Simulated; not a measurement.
# The cost of calculations on C2H9N2Ta

C2H9N2Ta has 14 atoms, and is taken here as neutral and with spin multiplicity 1. A run at the CCSD(T)/def2-SVP level (133 basis functions) took 56 s, on 2 threads of an Arm Neoverse V2.

Neighbour distances include: Ta–N 1.78 to 2.29 Å, Ta–C 1.95 to 2.20 Å, Ta–H 2.50 Å, N–H 1.01 to 1.02 Å. Single points, run with an electronic-structure code. Settings: core potential. Each run used 2 threads of an Arm Neoverse V2.

| Method | Basis | Energy (hartree) | Correlation energy (hartree) | Wall time | Notes |
| --- | --- | --- | --- | --- | --- |
| MP2 | def2-TZVPP (306 functions) | −247.55615 | −1.23121 | 12 s | 4 frozen orbitals |
| CCSD(T) | def2-SVP (133 functions) | −247.10401 | −1.02465 | 56 s | 4 frozen orbitals |

No cost ratio is given, since the runs differ in settings.

The CCSD(T)/def2-SVP run was launched with `dft run input.yaml --threads 2 --pin off --max-ram 6090MiB --events-out events.jsonl --progress --plain --runs-dir runs`.

Each time is the wall time of a single run on a shared host, where other jobs can slow it. The times of the program are those of a development build of December 2026. Unless noted, its times include a search for a lower state from other starts. Results belong to these settings; their convergence is not shown here.
